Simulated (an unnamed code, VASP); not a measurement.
# The cost of calculations on BiAs3P4

The system is a crystal of composition BiAs3P4. A relaxation of cell and atoms at the r²SCAN+rVV10 level (8 atoms, 4×4×4 k mesh) took 29 s in the unnamed code, on 4 threads of an Arm Neoverse V1.

Starting cell: 8 atoms, space group P-43m, edges of 5.870 Å, angles of 90°, 25.29 Å³ per atom. Relaxation of cell and atoms, run with the unnamed code. Further output: fields on a grid. Settings: plane waves to 500 eV with PAW; a 4×4×4 k mesh; no spin polarisation. r²SCAN+rVV10 took 29 s on 4 threads of an Arm Neoverse V1. Result: relaxed volume 25.48 Å³/atom, no gap.

The cell is the same as at the start above. Single point with forces and stress, run with VASP 6.6.1. Settings: plane waves to 500 eV with PAW (As, Bi_d, P); a 4×4×4 k mesh; no spin polarisation; PBEsol. Result: no gap, pressure 0.1 GPa, largest force 0.005 eV/Å.

The r²SCAN+rVV10 run was launched with `dft run input.yaml --threads 4 --pin off --max-ram 4608MiB --backend cpu --events-out ev --progress --plain --runs-dir out`.

Each time is the wall time of a single run on a host shared with other jobs, which makes it rough. The times of the unnamed code are those of a development build of December 2026. Results belong to these settings; their convergence is not shown here.
